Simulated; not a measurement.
# The cost of calculations on P2Se3

P2Se3 has 5 atoms, and is taken here with a charge of −1 and with spin multiplicity 2. A run at the RPA@PBE/def2-TZVPD level (257 basis functions) took 17 s, on 4 threads of an Arm Neoverse V2, building on an earlier run. Every run below took under a minute.

Neighbour distances: Se–Se 2.40 Å, P–Se 2.17 to 2.60 Å, P–P 2.22 Å. Single points, computed with an electronic-structure code. Settings: def2-TZVPD (257 functions); unrestricted; no search from other starts; started from an earlier run. Hardware for each run: 4 threads of an Arm Neoverse V2.

| Method | Energy (hartree) | Correlation energy (hartree) | Wall time | Notes |
| --- | --- | --- | --- | --- |
| PBE-D4 | −7886.17322 | – | 11 s | also forces |
| r²SCAN-D4 | −7887.45664 | – | 25 s |  |
| LC-ωPBE | −7886.28953 | – | 24 s |  |
| PBE0-D4 | −7886.43666 | – | 21 s |  |
| r²SCANh-D4 | −7887.43871 | – | 32 s |  |
| MP2 | −7882.21775 | −1.08731 | 24 s | 37 frozen orbitals |
| RPA@PBE | −7882.71080 | −1.68586 | 17 s | 37 frozen orbitals |

No ratio to PBE-D4 is drawn for the higher levels, since the runs differ in settings. ⟨S²⟩ of the unrestricted determinant reaches 0.91, against 0.75 for a pure spin state.

The RPA@PBE run was launched with `dft run in.yaml --threads 4 --pin off --events-out ev --progress --plain --max-ram 4787MiB`.

Times are wall-clock times, each measured once on a shared host, where other jobs can slow it. The program was a development build of December 2026, and later builds may differ in speed. The results hold for the settings shown, and need not be converged.
